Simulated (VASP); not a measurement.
# Ti2FeS4: results and run times by method

The system is a crystal of composition Ti2FeS4. A run at the r²SCAN+U level (7 atoms, 8×8×4 k mesh) took 21 min in VASP, with 4 MPI ranks on an Intel Xeon 6975P-C (Granite Rapids).

Cell: 7 atoms, space group C2/m, edges of 6.642, 6.642 and 5.908 Å, angles of 115.9°, 115.9° and 29.3°, 16.26 Å³ per atom. Single points with forces, stress and populations, run with VASP 6.6.1. Settings: spin-polarised.
- PBE+U (plane waves to 600 eV with PAW (Fe, S, Ti_sv); 4×4×3 mesh; U = 4 eV on Fe; also fields on a grid): 10 min with 1 MPI rank on an Intel Xeon Platinum 8559C (Emerald Rapids); no gap, pressure 6.4 GPa, largest force 0.965 eV/Å, net moment 3.90 μB
- r²SCAN+U (plane waves to 520 eV with PAW (Fe, S, Ti_sv); 8×8×4 mesh; U = 2.25 eV on Fe, 1.5 eV on Ti): 21 min with 4 MPI ranks on an Intel Xeon 6975P-C (Granite Rapids); no gap, pressure 6.6 GPa, largest force 0.654 eV/Å, net moment 2.11 μB

No ratio is drawn from the two times, since the runs differ in hardware and settings. The forces show that the atoms are well away from equilibrium. The time of r²SCAN+U includes a first step with PBE, which took 4.2 min.

Each step of the r²SCAN+U run was launched with `mpirun -np 4 vasp_std > vasp.out`.

Times are wall-clock times, each measured once on a host shared with other jobs, which makes it rough. The 4×4×3 mesh is coarse, and a denser one would cost more. Results belong to these settings; their convergence is not shown here.
